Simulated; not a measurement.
# C5H7F3O: results and run times by method

C5H7F3O (SMILES CCC(F)C(=O)C(F)F) has 16 atoms, and is taken here as neutral and with spin multiplicity 1. A run at the CCSD(T)/def2-SVP level (161 basis functions) took 3.9 min, on 2 threads of an Arm Neoverse V1.

Neighbour distances: C–F 1.34 to 1.39 Å, C–O 1.20 Å, C–C 1.52 to 1.54 Å, C–H 1.10 Å. Single points, run with an electronic-structure code. Each one ran with 2 threads of an Arm Neoverse V1.

| Method | Basis | Energy (hartree) | Correlation energy (hartree) | Wall time | Notes |
| --- | --- | --- | --- | --- | --- |
| MP2 | def2-TZVPP (377 functions) | −568.61740 | −1.79842 | 34 s | 9 frozen orbitals |
| CCSD(T) | def2-SVP (161 functions) | −567.64495 | −1.50614 | 3.9 min | 9 frozen orbitals |

No ratio is drawn from the two times, since the runs differ in settings.

Another geometry was used too. Neighbour distances: C–F 1.34 to 1.38 Å, C–O 1.20 Å, C–C 1.52 to 1.55 Å, C–H 1.09 to 1.10 Å. Single point, run with an electronic-structure code. Settings: def2-SVP (161 functions); no search from other starts. r²SCAN-D4 took 6.0 s on 2 threads of an Arm Neoverse V1. Result: energy −568.77135 hartree, HOMO–LUMO gap 4.09 eV.

The CCSD(T)/def2-SVP run was launched with `dft run input.yaml --threads 2 --pin off --max-ram 5220MiB --events-out events.jsonl --progress --plain --runs-dir runs`.

Each time is the wall time of a single run on a host shared with other jobs, which makes it rough. The times of the program are those of a development build of December 2026. Unless noted, its times include a search for a lower state from other starts. The results hold for the settings shown, and need not be converged.
